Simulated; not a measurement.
# Timings for C4H5F3OSi: MP2 and CCSD(T)

C4H5F3OSi (SMILES C=CC=CO[Si](F)(F)F) has 14 atoms, and is taken here as neutral and with spin multiplicity 3, which need not be its ground state. A run at the CCSD(T)/def2-SVP level (155 basis functions) needed 6.0 min, on 4 threads of an Arm Neoverse V1. Every run below took under ten minutes.

Neighbour distances include: Si–F 1.59 Å, Si–O 1.63 Å, C–O 1.36 Å, C–C 1.36 to 1.45 Å. Single points, run with an electronic-structure code. Settings: unrestricted. Each run used 4 threads of an Arm Neoverse V1.
- MP2 (def2-TZVPP, 360 functions; 13 frozen orbitals): 52 s; energy −818.57687 hartree, correlation energy −1.67511 hartree
- CCSD(T) (def2-SVP, 155 functions; 13 frozen orbitals): 6.0 min; energy −817.51955 hartree, correlation energy −1.39400 hartree

No ratio is drawn from the two times, since the runs differ in settings.

The CCSD(T)/def2-SVP run was launched with `dft run input.yaml --threads 4 --pin off --max-ram 7830MiB --events-out events.jsonl --progress --plain --runs-dir runs`.

Times are wall-clock times, each measured once on a shared host, where other jobs can slow it. The program was a development build of December 2026, and later builds may differ in speed. Unless noted, its times include a search for a lower state from other starts. The results hold for the settings shown, and need not be converged.
